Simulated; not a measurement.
# Timings for SiCl4: PBE and r²SCAN

The system is a crystal of composition SiCl4. A run at the r²SCAN level (10 atoms, 4×4×4 k mesh) took 41 s, on 1 thread of an Intel Xeon at 2.7 GHz. Every run below took under five minutes.

Cell: 10 atoms, space group P4_2/nmc, edges of 8.240, 8.240 and 6.197 Å, angles of 90°, 42.08 Å³ per atom. Single points with forces and stress, run with an electronic-structure code. Settings: a 4×4×4 k mesh; no spin polarisation. Each one ran with 1 thread of an Intel Xeon at 2.7 GHz.

| Method | Basis | Gap (eV) | Pressure (GPa) | Largest force (eV/Å) | Wall time | Notes |
| --- | --- | --- | --- | --- | --- | --- |
| PBE | PAW, 420 eV | 5.43 | 0.0 | 0.005 | 4.2 min | also bands on a path, DOS, Bader charges, populations and fields on a grid |
| r²SCAN | PAW, 500 eV | 6.20 | −0.8 | 0.300 | 41 s |  |

No cost ratio is given, since the runs differ in settings.

The r²SCAN run was launched with `dft run input.yaml --threads 1 --pin off --max-ram 2560MiB --backend cpu --events-out ev --progress --plain --runs-dir out`.

Each time is the wall time of a single run on a host shared with other jobs, which makes it rough. The program was a development build of December 2026, and later builds may differ in speed. Gaps are read on the k mesh, which can miss the band edges. Results belong to these settings; their convergence is not shown here.
